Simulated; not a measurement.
# How long does r²SCAN take for RbAg3S2?

The system is a crystal of composition RbAg3S2. A relaxation of cell and atoms at the r²SCAN+rVV10 level (12 atoms, 6×6×4 k mesh) needed 5.3 min, on 4 threads of an Arm Neoverse V1.

Starting cell: 12 atoms, space group C2/m, edges of 8.158, 8.158 and 8.736 Å, angles of 113.3°, 113.3° and 30°, 22.12 Å³ per atom. Relaxation of cell and atoms, run with an electronic-structure code. Further output: fields on a grid. Settings: plane waves to 500 eV with PAW; a 6×6×4 k mesh; no spin polarisation. r²SCAN+rVV10 took 5.3 min on 4 threads of an Arm Neoverse V1. Result: relaxed volume 22.54 Å³/atom, gap 0.55 eV.

Starting cell: 12 atoms, space group C2/m, edges of 8.397, 8.397 and 8.975 Å, angles of 113.8°, 113.8° and 30°, 23.93 Å³ per atom. Relaxation of cell and atoms, computed with an electronic-structure code. Settings: plane waves to 420 eV with PAW; a 6×6×4 k mesh; no spin polarisation. PBEsol took 2.7 min on 4 threads of an Arm Neoverse V1. Result: relaxed volume 22.12 Å³/atom, gap 0.21 eV.

The r²SCAN+rVV10 run was launched with `dft run input.yaml --threads 4 --pin off --max-ram 4608MiB --backend cpu --events-out ev --progress --plain --runs-dir out`.

Each time is the wall time of a single run on a host shared with other jobs, which makes it rough. The program was a development build of December 2026, and later builds may differ in speed. Gaps are read on the k mesh, which can miss the band edges. Results belong to these settings; their convergence is not shown here.
